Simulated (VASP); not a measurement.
# NaCuH3 at 2 levels of theory: results, times and hardware

The system is a crystal of composition NaCuH3. A run at the r²SCAN level (5 atoms, 14×14×8 k mesh) finished in 5.4 min in VASP, with 1 MPI rank on an Intel Xeon. Every run below took under ten minutes.

Cell: 5 atoms, space group P4/mmm, edges of 2.876, 2.876 and 5.314 Å, angles of 90°, 8.79 Å³ per atom. Single points with forces and stress, computed with VASP 6.6.1. Settings: a 14×14×8 k mesh; no spin polarisation.
- PBE (plane waves to 520 eV with PAW (Cu, H, Na_pv)): 98 s with 1 MPI rank on an Intel Xeon (Emerald Rapids); no gap, pressure 0.1 GPa, largest force 0.029 eV/Å
- r²SCAN (plane waves to 660 eV with PAW (Cu, H, Na_pv)): 5.4 min with 1 MPI rank on an Intel Xeon; no gap, pressure −2.2 GPa, largest force 0.101 eV/Å

No ratio is drawn from the two times, since the runs differ in hardware and settings. The time of r²SCAN includes a first step with PBE, which took 81 s.

Each step of the r²SCAN run was launched with `mpirun -np 1 vasp_std > vasp.out`.

Each time is the wall time of a single run on a host shared with other jobs, which makes it rough. Results belong to these settings; their convergence is not shown here.
